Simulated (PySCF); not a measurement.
# What BLYP and CCSD cost for AuNH3Br

AuNH3Br (SMILES [NH3+][Au-][Br]) has 6 atoms, and is taken here as neutral and with spin multiplicity 1. A run at the CCSD/def2-SVPD level (120 basis functions) finished in 2.0 min in PySCF, on 1 thread of an Intel Xeon at 2.7 GHz. Every run below took under five minutes.

Neighbour distances: Au–Br 2.36 Å, Au–N 2.10 Å, N–H 1.01 Å. Single points, run with PySCF 2.14.0. Settings: core potential. Each run used 1 thread of an Intel Xeon at 2.7 GHz.
- BLYP (def2-SVPD, 120 functions; also forces): 55 s; energy −2766.16371 hartree, HOMO–LUMO gap 3.52 eV, dipole 8.43 D
- HF (def2-SVP, 93 functions; also forces): 12 s; energy −2763.12171 hartree, HOMO–LUMO gap 11.41 eV, dipole 9.62 D
- PBE0 (def2-SVP, 93 functions; also forces): 38 s; energy −2765.80501 hartree, HOMO–LUMO gap 5.87 eV, dipole 8.78 D
- MP2 (def2-SVP, 93 functions; 10 frozen orbitals; also forces): 25 s; energy −2763.90917 hartree, correlation energy −0.78746 hartree
- CCSD (def2-SVPD, 120 functions; 10 frozen orbitals): 2.0 min; energy −2763.93048 hartree, correlation energy −0.79992 hartree

On like hardware and at like settings, PBE0/def2-SVP took about 3.3 times as long as HF/def2-SVP. No ratio to HF/def2-SVP is drawn for MP2/def2-SVP or CCSD/def2-SVPD, because of different settings or possibly different loads on the hosts.

The CCSD/def2-SVPD run was launched with `OMP_NUM_THREADS=1 python job.py`.

Each time is the wall time of a single run on a host shared with other jobs, which makes it rough. The results hold for the settings shown, and need not be converged.
